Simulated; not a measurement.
CuBiO2 at 4 levels of theory: results, times and hardware

The system is a crystal of composition CuBiO2. A run at the HSE06 level (4 atoms, 6×6×4 k mesh) took 4.1 min, on 2 threads of an Arm Neoverse N1. Every run below took under five minutes.

Cell: 4 atoms, space group P4/mmm, edges of 3.460, 3.460 and 4.581 Å, angles of 90°, 13.71 Å³ per atom. Single points with forces, stress and bands on a path, run with an electronic-structure code. Settings: no spin polarisation. Each run used 2 threads of an Arm Neoverse N1.

Method  Basis        k mesh  Gap (eV)  Pressure (GPa)  Wall time
PBE     PAW, 420 eV  8×8×6   none      4.0             9.1 s
r²SCAN  PAW, 500 eV  8×8×6   none      −0.1            18 s
HSE06   PAW, 420 eV  6×6×4   0.35      −0.8            4.1 min

No ratio to PBE is drawn for r²SCAN or HSE06, since the runs differ in settings.

The starting cell is the same as above. Relaxation of cell and atoms, run with an electronic-structure code. Settings: plane waves to 420 eV with PAW; a 4×4×4 k mesh; no spin polarisation. HSE06 took 2.7 min on 2 threads of an Arm Neoverse N1. Result: relaxed volume 13.65 Å³/atom, gap 0.42 eV.

Starting cell: 4 atoms, space group P4/mmm, edges of 3.500, 3.500 and 4.617 Å, angles of 90°, 14.14 Å³ per atom. Relaxations of cell and atoms, computed with an electronic-structure code. Settings: a 6×6×6 k mesh; no spin polarisation. Each run used 2 threads of an Arm Neoverse N1.

Method  Basis        Relaxed volume (Å³/atom)  Gap (eV)  Wall time
LDA     PAW, 420 eV  13.09                     none      24 s
r²SCAN  PAW, 500 eV  13.71                     none      46 s

No ratio is drawn from the two times, since the runs differ in settings.

The HSE06 (single point) run was launched with:
    dft run input.yaml --threads 2 --pin off --max-ram 2211MiB --backend cpu --events-out ev --progress --plain --runs-dir out

Each time is the wall time of a single run on a shared host, where other jobs can slow it. The times of the program are those of a development build of December 2026. Gaps are read on the k mesh, which can miss the band edges. The results hold for the settings shown, and need not be converged.
